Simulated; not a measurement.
# How long does CCSD(T) take for C2H3ClSi?

C2H3ClSi (SMILES C#[Si]CCl) has 7 atoms, and is taken here as neutral and with spin multiplicity 1. A run at the CCSD(T)/def2-TZVPP level (188 basis functions) finished in 36 s, on 2 threads of an AMD EPYC 7B13 (Zen 3). Every run below took under a minute.

Neighbour distances: C–Cl 1.78 Å, Si–C 1.64 to 1.89 Å, C–H 1.08 to 1.09 Å. Single points, computed with an electronic-structure code. Settings: def2-TZVPP (188 functions). Each one ran with 2 threads of an AMD EPYC 7B13 (Zen 3).

| Method | Energy (hartree) | Correlation energy (hartree) | HOMO–LUMO gap (eV) | Wall time | Notes |
| --- | --- | --- | --- | --- | --- |
| PBE-D4 | −827.18452 | – | – | 1.6 s |  |
| r²SCAN-D4 | −827.50874 | – | – | 3.1 s |  |
| B3LYP-D4 | −827.66056 | – | – | 2.2 s |  |
| PBE0-D4 | −827.24436 | – | 3.66 | 2.4 s |  |
| ωB97M-V | −827.53091 | – | – | 6.5 s |  |
| CCSD(T) | −826.51179 | −0.71370 | – | 36 s | 12 frozen orbitals |

On like hardware and at like settings, r²SCAN-D4 took about 1.9 times as long as PBE-D4, ωB97M-V about 4.0 times and CCSD(T) about 22 times.

The CCSD(T) run was launched with `dft run in.yaml --threads 2 --pin off --events-out ev --progress --plain --max-ram 4352MiB`.

Each time is the wall time of a single run on a host shared with other jobs, which makes it rough. The times of the program are those of a development build of December 2026. Unless noted, its times include a search for a lower state from other starts. The results hold for the settings shown, and need not be converged.
